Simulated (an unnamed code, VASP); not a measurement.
# K2BaH4 at 2 levels of theory: results, times and hardware

The system is a crystal of composition K2BaH4. A relaxation of cell and atoms at the r²SCAN+rVV10 level (7 atoms, 6×6×6 k mesh) finished in 78 s in the unnamed code, on 4 threads of an Arm Neoverse V1.

Starting cell: 7 atoms, space group I4/mmm, edges of 8.128 Å, angles of 144.1°, 144.1° and 51.7°, 26.23 Å³ per atom. Relaxation of cell and atoms, computed with the unnamed code. Further output: fields on a grid. Settings: plane waves to 500 eV with PAW; a 6×6×6 k mesh; no spin polarisation. r²SCAN+rVV10 took 78 s on 4 threads of an Arm Neoverse V1. Result: relaxed volume 26.56 Å³/atom, gap 2.48 eV.

Starting cell: 7 atoms, space group I4/mmm, edges of 5.963 Å, angles of 107.5°, 107.5° and 113.4°, 23.23 Å³ per atom. Relaxation of cell and atoms, computed with VASP 6.6.1. Settings: plane waves to 500 eV with PAW (Ba_sv, H, K_sv); a 6×6×6 k mesh; no spin polarisation; PBE, with 1 MPI rank on an AMD EPYC (Zen 5). Result: relaxed volume 23.74 Å³/atom, gap 1.69 eV.

The r²SCAN+rVV10 run was launched with `dft run input.yaml --threads 4 --pin off --max-ram 4608MiB --backend cpu --events-out ev --progress --plain --runs-dir out`.

Times are wall-clock times, each measured once on a host shared with other jobs, which makes it rough. The unnamed code was a development build of December 2026, and later builds may differ in speed. Gaps are read on the k mesh, which can miss the band edges. The results hold for the settings shown, and need not be converged.
